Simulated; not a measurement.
# Timings for C2H9BrSi2: r²SCAN, CCSD(T) and more

C2H9BrSi2 (SMILES C[Si](C)([SiH3])Br) has 14 atoms, and is taken here as neutral and with spin multiplicity 1. A run at the CCSD(T)/def2-SVP level (141 basis functions) took 29 s, on 2 threads of an Intel Xeon Platinum 8259CL (Cascade Lake). Every run below took under a minute.

Neighbour distances include: Si–Br 2.26 Å, Si–Si 2.35 Å, Si–C 1.88 Å, Si–H 1.49 to 1.50 Å. Single points, run with an electronic-structure code. Each run used 2 threads of an Intel Xeon Platinum 8259CL (Cascade Lake).

| Method | Basis | Energy (hartree) | Correlation energy (hartree) | Wall time | Notes |
| --- | --- | --- | --- | --- | --- |
| MP2 | def2-TZVPP (320 functions) | −3232.26769 | −0.88383 | 15 s | 21 frozen orbitals |
| CCSD(T) | def2-SVP (141 functions) | −3231.58314 | −0.80961 | 29 s | 21 frozen orbitals |

No ratio is drawn from the two times, since the runs differ in settings.

Another geometry was used too. Neighbour distances include: Si–Br 2.28 Å, Si–Si 2.32 Å, Si–C 1.90 Å, Si–H 1.46 Å. Single point, run with an electronic-structure code. Settings: def2-SVP (141 functions); no search from other starts. r²SCAN-D4 took 3.3 s on 2 threads of an Intel Xeon Platinum 8259CL (Cascade Lake). Result: energy −3234.17202 hartree, HOMO–LUMO gap 5.94 eV.

The CCSD(T)/def2-SVP run was launched with `dft run input.yaml --threads 2 --pin off --max-ram 5220MiB --events-out events.jsonl --progress --plain --runs-dir runs`.

Times are wall-clock times, each measured once on a host shared with other jobs, which makes it rough. The program was a development build of December 2026, and later builds may differ in speed. Unless noted, its times include a search for a lower state from other starts. The results hold for the settings shown, and need not be converged.
